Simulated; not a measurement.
# C4H5Cl2F: results and run times by method

C4H5Cl2F (SMILES C=C(Cl)CC(F)Cl) has 12 atoms, and is taken here as neutral and with spin multiplicity 1. A run at the CCSD(T)/def2-SVP level (131 basis functions) needed 18 s, on 4 threads of an Arm Neoverse V1.

Neighbour distances: C–Cl 1.76 to 1.80 Å, C–F 1.36 Å, C–C 1.33 to 1.52 Å, C–H 1.09 to 1.10 Å. Single points, run with an electronic-structure code. Each one ran with 4 threads of an Arm Neoverse V1.
- MP2 (def2-TZVPP, 309 functions; 15 frozen orbitals): 8.1 s; energy −1174.20672 hartree, correlation energy −1.28543 hartree
- CCSD(T) (def2-SVP, 131 functions; 15 frozen orbitals): 18 s; energy −1173.39310 hartree, correlation energy −1.08687 hartree

No ratio is drawn from the two times, since the runs differ in settings.

Another geometry was used too. Neighbour distances: C–Cl 1.74 to 1.79 Å, C–F 1.36 Å, C–C 1.32 to 1.52 Å, C–H 1.07 to 1.10 Å. Single point, computed with an electronic-structure code. Settings: def2-SVP (131 functions); no search from other starts. r²SCAN-D4 took 2.1 s on 4 threads of an Arm Neoverse V1. Result: energy −1174.98171 hartree.

The CCSD(T)/def2-SVP run was launched with `dft run input.yaml --threads 4 --pin off --max-ram 7830MiB --events-out events.jsonl --progress --plain --runs-dir runs`.

Each time is the wall time of a single run on a host shared with other jobs, which makes it rough. The times of the program are those of a development build of December 2026. Unless noted, its times include a search for a lower state from other starts. The results hold for the settings shown, and need not be converged.
